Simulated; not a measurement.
# CH3GaN: results and run times by method

CH3GaN (SMILES N=[C+][GaH2]) has 6 atoms, and is taken here with a charge of +1 and with spin multiplicity 1. A run at the CCSD(T)/def2-TZVPP level (152 basis functions) needed 21 s, on 2 threads of an Arm Neoverse V2.

Neighbour distances: Ga–C 2.13 Å, C–N 1.14 Å, Ga–H 1.53 Å, N–H 1.01 Å. Single points, run with an electronic-structure code. Settings: def2-TZVPP (152 functions). Each run used 2 threads of an Arm Neoverse V2.

| Method | Energy (hartree) | Correlation energy (hartree) | HOMO–LUMO gap (eV) | Wall time | Notes |
| --- | --- | --- | --- | --- | --- |
| PBE-D4 | −2018.83059 | – | – | 1.1 s |  |
| r²SCAN-D4 | −2019.17081 | – | – | 2.7 s |  |
| B3LYP-D4 | −2019.29899 | – | – | 1.6 s |  |
| PBE0-D4 | −2018.87229 | – | 6.86 | 1.5 s |  |
| ωB97M-V | −2019.10178 | – | – | 6.0 s |  |
| CCSD(T) | −2017.66603 | −0.58745 | – | 21 s | 11 frozen orbitals |

With matching settings and hardware, r²SCAN-D4 took about 2.5 times as long as PBE-D4, ωB97M-V about 5.5 times and CCSD(T) about 19 times.

The CCSD(T) run was launched with `dft run in.yaml --threads 2 --pin off --events-out ev --progress --plain --max-ram 4352MiB`.

Times are wall-clock times, each measured once on a host shared with other jobs, which makes it rough. The program was a development build of December 2026, and later builds may differ in speed. Unless noted, its times include a search for a lower state from other starts. The results hold for the settings shown, and need not be converged.
